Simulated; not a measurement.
# How long does PBE-QIDH take for MoSi3?

MoSi3 has 4 atoms, and is taken here with a charge of +1 and with spin multiplicity 4, which need not be its ground state. A run at the PBE-QIDH/def2-TZVP level (151 basis functions) needed 9.5 s, on 4 threads of an Arm Neoverse V2, building on an earlier run. Every run below took under a minute.

Neighbour distances: Mo–Si 2.46 Å, Si–Si 2.43 Å. Single points, computed with an electronic-structure code. Settings: def2-TZVP (151 functions); unrestricted; no search from other starts; core potential; started from an earlier run. Hardware for each run: 4 threads of an Arm Neoverse V2.

| Method | Energy (hartree) | Wall time | Notes |
| --- | --- | --- | --- |
| BLYP-D4 | −936.34548 | 4.4 s |  |
| PBE-D4 | −935.95253 | 3.8 s |  |
| r²SCAN-D4 | −936.29766 | 10 s |  |
| PBE0-D4 | −935.96942 | 7.5 s |  |
| r²SCAN0-D4 | −936.22929 | 24 s |  |
| ωB97M-V | −936.17494 | 52 s |  |
| PBE-QIDH | −935.58534 | 9.5 s | 15 frozen orbitals |

No ratio to PBE-D4 is drawn for the higher levels, because of a start from an earlier run. ⟨S²⟩ of the unrestricted determinant reaches 5.20, against 3.75 for a pure spin state.

The PBE-QIDH run was launched with `dft run in.yaml --threads 4 --pin off --events-out ev --progress --plain --max-ram 3916MiB`.

Each time is the wall time of a single run on a host shared with other jobs, which makes it rough. The times of the program are those of a development build of December 2026. Results belong to these settings; their convergence is not shown here.
